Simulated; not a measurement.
# BSiNH3 at 2 levels of theory: results, times and hardware

BSiNH3 (SMILES [NH]B[SiH]) has 6 atoms, and is taken here as neutral and with spin multiplicity 2. A run at the r²SCAN-D4/def2-SVP level (61 basis functions) took 3.6 s, on 1 thread of an Arm Neoverse V1.

Neighbour distances include: B–Si 1.97 Å, B–N 1.31 Å, Si–H 1.49 Å, N–H 1.00 Å. Single points, computed with an electronic-structure code. Settings: unrestricted. Hardware for each run: 1 thread of an Arm Neoverse V1.

| Method | Basis | Energy (hartree) | Wall time | Notes |
| --- | --- | --- | --- | --- |
| r²SCAN-D4 | def2-SVP (61 functions) | −370.57036 | 3.6 s | no search from other starts |
| HF | STO-3G (22 functions) | −365.33821 | 0.26 s |  |

No cost ratio is given, since the runs differ in settings. ⟨S²⟩ of the unrestricted determinant reaches 1.27, against 0.75 for a pure spin state.

The r²SCAN-D4/def2-SVP run was launched with `dft run input.yaml --threads 1 --pin off --max-ram 2610MiB --events-out events.jsonl --progress --plain --runs-dir runs`.

Each time is the wall time of a single run on a host shared with other jobs, which makes it rough. The times of the program are those of a development build of December 2026. Unless noted, its times include a search for a lower state from other starts. The results hold for the settings shown, and need not be converged.
